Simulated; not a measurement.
# Timings for BSiH3O: PBE, CCSD(T) and more

BSiH3O has 6 atoms, and is taken here as neutral and with spin multiplicity 1. A run at the CCSD(T)/def2-TZVPP level (146 basis functions) needed 36 s, on 2 threads of an Arm Neoverse V1. Every run below took under a minute.

Neighbour distances: B–Si 1.81 Å, Si–H 1.69 Å, O–H 0.96 Å, B–H 1.36 Å. No bond of normal length joins BSiH and H2O, which come within 2.59 Å. Single points, run with an electronic-structure code. Settings: def2-TZVPP (146 functions). Hardware for each run: 2 threads of an Arm Neoverse V1.

| Method | Energy (hartree) | Correlation energy (hartree) | HOMO–LUMO gap (eV) | Wall time | Notes |
| --- | --- | --- | --- | --- | --- |
| PBE-D4 | −390.96091 | – | – | 1.6 s |  |
| r²SCAN-D4 | −391.13623 | – | – | 3.4 s |  |
| B3LYP-D4 | −391.25076 | – | – | 2.3 s |  |
| PBE0-D4 | −390.97863 | – | 2.03 | 2.2 s |  |
| ωB97M-V | −391.15496 | – | – | 16 s |  |
| CCSD(T) | −390.58396 | −0.53992 | – | 36 s | 7 frozen orbitals |

At the same numerical settings on the same kind of machine, r²SCAN-D4 took about 2.2 times as long as PBE-D4, ωB97M-V about 10 times and CCSD(T) about 23 times.

The CCSD(T) run was launched with `dft run in.yaml --threads 2 --pin off --events-out ev --progress --plain --max-ram 4352MiB`.

Times are wall-clock times, each measured once on a shared host, where other jobs can slow it. The times of the program are those of a development build of December 2026. Unless noted, its times include a search for a lower state from other starts. Results belong to these settings; their convergence is not shown here.
